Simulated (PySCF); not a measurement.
# Timings for C8H10F4Se: ωB97X-D and PBE0

C8H10F4Se (SMILES FC=CC1(CC(F)(F)F)CCC[Se]1) has 23 atoms, and is taken here as neutral and with spin multiplicity 1. An NMR calculation at the PBE0/pcSseg-1 level (295 basis functions) finished in 69 s in PySCF, on 2 threads of an Intel Xeon Platinum 8488C (Sapphire Rapids). Every run below took under five minutes.

Neighbour distances: C–Se 1.97 to 2.00 Å, C–F 1.33 to 1.34 Å, C–C 1.33 to 1.54 Å, C–H 1.09 to 1.10 Å. NMR calculations, run with PySCF 2.14.0 (with in-house routines). Settings: pcSseg-1 (295 functions); density fitting. Each one ran with 2 threads of an Intel Xeon Platinum 8488C (Sapphire Rapids).
- PBE0 (also field gradients and fields on a grid): 69 s; mean C shielding 104.7 ppm, mean H shielding 28.30 ppm, HOMO–LUMO gap 6.42 eV
- ωB97X-D: 73 s; mean C shielding 105.3 ppm, mean H shielding 28.48 ppm, HOMO–LUMO gap 10.05 eV

No ratio is drawn from the two times, since the runs differ in settings.

Each time is the wall time of a single run on a host shared with other jobs, which makes it rough. Results belong to these settings; their convergence is not shown here.
